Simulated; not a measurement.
# The cost of calculations on GaPH2F2

GaPH2F2 (SMILES F[PH][GaH][F]) has 6 atoms, and is taken here as neutral and with spin multiplicity 1. A run at the CCSD(T)/def2-TZVP level (159 basis functions) needed 56 s, on 2 threads of an Arm Neoverse V2. Every run below took under a minute.

Neighbour distances include: Ga–P 2.36 Å, Ga–F 1.77 Å, P–F 1.65 Å, Ga–H 1.57 Å. Single points, run with an electronic-structure code. Each run used 2 threads of an Arm Neoverse V2.
- PBE0 (def2-TZVPD, 195 functions; also forces): 6.9 s; energy −2466.68478 hartree, HOMO–LUMO gap 5.81 eV, dipole 0.99 D
- CCSD(T) (def2-TZVP, 159 functions; 16 frozen orbitals): 56 s; energy −2465.10206 hartree, correlation energy −0.91141 hartree

No cost ratio is given, since the runs differ in settings.

Another geometry was used too. Neighbour distances include: Ga–P 2.40 Å, Ga–F 1.77 Å, P–F 1.65 Å, Ga–H 1.58 Å. Single point, run with an electronic-structure code. Settings: def2-SVP (88 functions); no search from other starts. r²SCAN-D4 took 1.7 s on 2 threads of an Arm Neoverse V2. Result: energy −2466.50646 hartree, HOMO–LUMO gap 4.11 eV.

The CCSD(T)/def2-TZVP run was launched with `dft run input.yaml --threads 2 --pin off --max-ram 4350MiB --events-out events.jsonl --progress --plain --runs-dir runs`.

Each time is the wall time of a single run on a shared host, where other jobs can slow it. The program was a development build of December 2026, and later builds may differ in speed. Unless noted, its times include a search for a lower state from other starts. Results belong to these settings; their convergence is not shown here.
